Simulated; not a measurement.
# The cost of calculations on C3H8NP

C3H8NP has 13 atoms, and is taken here with a charge of +1 and with spin multiplicity 2. A run at the B2PLYP/cc-pVTZ level (266 basis functions) needed 17 s, on 4 threads of an AMD EPYC 9R45 (Zen 5).

Neighbour distances include: P–N 1.70 Å, C–N 1.45 Å, C–C 1.33 to 1.50 Å, P–H 1.42 to 1.43 Å. Single points with forces, run with an electronic-structure code. Settings: unrestricted. Hardware for each run: 4 threads of an AMD EPYC 9R45 (Zen 5).

| Method | Basis | Energy (hartree) | Wall time | Notes |
| --- | --- | --- | --- | --- |
| HSE06-D4 | cc-pVTZ-DK (266 functions) | −515.49524 | 6.5 s |  |
| B2PLYP | cc-pVTZ (266 functions) | −514.66664 | 17 s | 9 frozen orbitals |

No ratio is drawn from the two times, since the runs differ in settings.

The B2PLYP/cc-pVTZ run was launched with `dft run in.yaml --threads 4 --pin off --events-out ev --progress --plain --max-ram 10444MiB`.

Each time is the wall time of a single run on a host shared with other jobs, which makes it rough. The times of the program are those of a development build of December 2026. Unless noted, its times include a search for a lower state from other starts. Results belong to these settings; their convergence is not shown here.
